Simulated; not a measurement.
# C4H2F8 at 11 levels of theory: results, times and hardware

C4H2F8 (SMILES FC(F)C(F)(F)C(F)C(F)(F)F) has 14 atoms, and is taken here as neutral and with spin multiplicity 1. A run at the CCSD(T)/def2-TZVPP level (400 basis functions) finished in 41 s, on one NVIDIA H100 GPU and 4 threads of an AMD EPYC 7R13 (Zen 3).

Neighbour distances: C–F 1.33 to 1.36 Å, C–C 1.53 to 1.54 Å, C–H 1.09 Å. Single points, run with an electronic-structure code. Each one ran with one NVIDIA H100 GPU and 4 threads of an AMD EPYC 7R13 (Zen 3).

| Method | Basis | Energy (hartree) | Correlation energy (hartree) | HOMO–LUMO gap (eV) | Dipole (D) | Wall time | Notes |
| --- | --- | --- | --- | --- | --- | --- | --- |
| LDA | def2-TZVPP (400 functions) | −946.37821 | – | 7.53 | – | 2.4 s |  |
| BLYP-D4 | def2-TZVPP (400 functions) | −952.69345 | – | 7.80 | – | 2.8 s |  |
| B97M-V | def2-TZVPP (400 functions) | −952.50764 | – | 8.67 | – | 3.9 s |  |
| r²SCAN-D4 | def2-TZVPP (400 functions) | −952.39005 | – | 8.45 | 1.48 | 3.9 s | also forces |
| HSE06-D4 | def2-TZVPP (400 functions) | −951.82846 | – | 9.88 | – | 2.4 s |  |
| PBE0-D4 | def2-TZVPP (400 functions) | −951.86836 | – | 10.68 | – | 3.3 s |  |
| ωB97X-V | def2-TZVPP (400 functions) | −952.48990 | – | 15.49 | – | 4.8 s |  |
| B2PLYP | def2-TZVPP (400 functions) | −952.23764 | – | – | – | 3.4 s | 12 frozen orbitals |
| MP2 | def2-QZVPP (744 functions) | −951.44464 | −2.84610 | – | – | 6.0 s | 12 frozen orbitals |
| RPA@PBE | def2-TZVPP (400 functions) | −952.32275 | −3.91922 | – | – | 3.4 s | 12 frozen orbitals |
| CCSD(T) | def2-TZVPP (400 functions) | −951.27360 | −2.71519 | – | – | 41 s | 12 frozen orbitals |

No ratio to LDA/def2-TZVPP is drawn for the higher levels, because of different settings or a GPU on a shared host.

The CCSD(T)/def2-TZVPP run was launched with `dft run in.yaml --threads 4 --pin off --events-out ev --progress --plain --max-ram 46080MiB --backend cuda --devices 0, --max-vram 37GiB`.

Each time is the wall time of a single run on a shared host, where other jobs can slow it. Other jobs may have used the GPU too. The times of the program are those of a development build of December 2026. Unless noted, its times include a search for a lower state from other starts. Results belong to these settings; their convergence is not shown here.
